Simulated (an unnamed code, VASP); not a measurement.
# The cost of calculations on AmOI

The system is a crystal of composition AmOI. A run at the PBE0 level (6 atoms, 4×4×2 k mesh) took 87 min in VASP, on one NVIDIA H100 GPU and 1 MPI rank on an AMD EPYC 7R13 (Zen 3).

Cell: 6 atoms, space group P4/nmm, edges of 4.022, 4.022 and 9.155 Å, angles of 90°, 24.68 Å³ per atom. Single points with forces, stress and populations, computed with VASP 6.6.1. Settings: a 4×4×2 k mesh; spin-polarised.

| Method | Basis | Gap (eV) | Pressure (GPa) | Largest force (eV/Å) | Net moment (μB) | Wall time | Hardware | Notes |
| --- | --- | --- | --- | --- | --- | --- | --- | --- |
| PBE | PAW (Am, I, O), 600 eV | none | −0.4 | 0.466 | 12.00 | 3.7 min | 1 MPI rank, Intel Xeon Platinum 8488C (Sapphire Rapids) |  |
| PBE0 | PAW (Am, I, O), 640 eV | 3.02 | −0.5 | 0.420 | 12.00 | 87 min | 1 × NVIDIA H100 + 1 MPI rank, AMD EPYC 7R13 (Zen 3) | also fields on a grid |

No cost ratio is given, since the runs differ in hardware and settings. The time of PBE0 includes a first step with PBE, which took 3.3 min.

Another cell: 6 atoms, space group P4/nmm, edges of 4.006, 4.006 and 9.228 Å, angles of 90°, 24.68 Å³ per atom. Single points with forces, stress, DOS, populations and fields on a grid, run with the unnamed code. Settings: a 4×4×2 k mesh; no spin polarisation. Each one ran with 8 threads of an Arm Neoverse V2.

| Method | Basis | Gap (eV) | Pressure (GPa) | Largest force (eV/Å) |
| --- | --- | --- | --- | --- |
| PBE | PAW, 420 eV | none | −5.3 | 1.349 |
| r²SCAN | PAW, 500 eV | 0.34 | −1.1 | 0.478 |

Each step of the PBE0 run was launched with `mpirun -np 1 vasp_std > vasp.out`.

Each time is the wall time of a single run on a host shared with other jobs, which makes it rough. Other jobs may have used the GPU too. Gaps are read on the k mesh, which can miss the band edges. Some runs may not have reached the lowest state. The results hold for the settings shown, and need not be converged.
